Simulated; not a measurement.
# The cost of calculations on C2H8NPSi2

C2H8NPSi2 (SMILES C#C[SiH2]N[SiH2]P) has 14 atoms, and is taken here as neutral and with spin multiplicity 1. A run at the CCSD(T)/def2-SVP level (136 basis functions) finished in 10 s, on 4 threads of an Arm Neoverse V2. Every run below took under a minute.

Neighbour distances include: Si–P 2.28 Å, Si–N 1.74 to 1.75 Å, Si–C 1.84 Å, C–C 1.22 Å. Single points, run with an electronic-structure code. Each one ran with 4 threads of an Arm Neoverse V2.
- MP2 (def2-TZVPP, 331 functions; 18 frozen orbitals): 6.0 s; energy −1054.45381 hartree, correlation energy −0.91117 hartree
- CCSD(T) (def2-SVP, 136 functions; 18 frozen orbitals): 10 s; energy −1053.88971 hartree, correlation energy −0.83195 hartree

No ratio is drawn from the two times, since the runs differ in settings.

Another geometry was used too. Neighbour distances include: Si–P 2.24 Å, Si–N 1.72 to 1.74 Å, Si–C 1.85 Å, C–C 1.20 Å. Single point, run with an electronic-structure code. Settings: def2-SVP (136 functions); no search from other starts. r²SCAN-D4 took 1.5 s on 4 threads of an Arm Neoverse V2. Result: energy −1055.54558 hartree.

The CCSD(T)/def2-SVP run was launched with `dft run input.yaml --threads 4 --pin off --max-ram 7830MiB --events-out events.jsonl --progress --plain --runs-dir runs`.

Times are wall-clock times, each measured once on a host shared with other jobs, which makes it rough. The times of the program are those of a development build of December 2026. Unless noted, its times include a search for a lower state from other starts. The results hold for the settings shown, and need not be converged.
